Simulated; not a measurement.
# What PBE and r²SCAN cost for Ta2B2O

The system is a crystal of composition Ta2B2O. A run at the r²SCAN level (10 atoms, 6×10×6 k mesh) finished in 3.4 min, on 1 thread of an AMD EPYC 9R45 (Zen 5). Every run below took under five minutes.

Cell: 10 atoms, space group P2/m, edges of 5.404, 3.080 and 6.698 Å, angles of 90°, 103.6° and 90°, 10.84 Å³ per atom. Single points with forces, stress, bands on a path, DOS, Bader charges, populations and fields on a grid, computed with an electronic-structure code. Settings: a 6×10×6 k mesh; no spin polarisation. Each run used 1 thread of an AMD EPYC 9R45 (Zen 5).

| Method | Basis | Gap (eV) | Pressure (GPa) | Largest force (eV/Å) | Wall time |
| --- | --- | --- | --- | --- | --- |
| PBE | PAW, 420 eV | none | 0.0 | 0.005 | 2.5 min |
| r²SCAN | PAW, 500 eV | none | −4.0 | 0.128 | 3.4 min |

No cost ratio is given, since the runs differ in settings.

The r²SCAN run was launched with `dft run input.yaml --threads 1 --pin off --max-ram 2560MiB --backend cpu --events-out ev --progress --plain --runs-dir out`.

Times are wall-clock times, each measured once on a host shared with other jobs, which makes it rough. The program was a development build of December 2026, and later builds may differ in speed. Results belong to these settings; their convergence is not shown here.
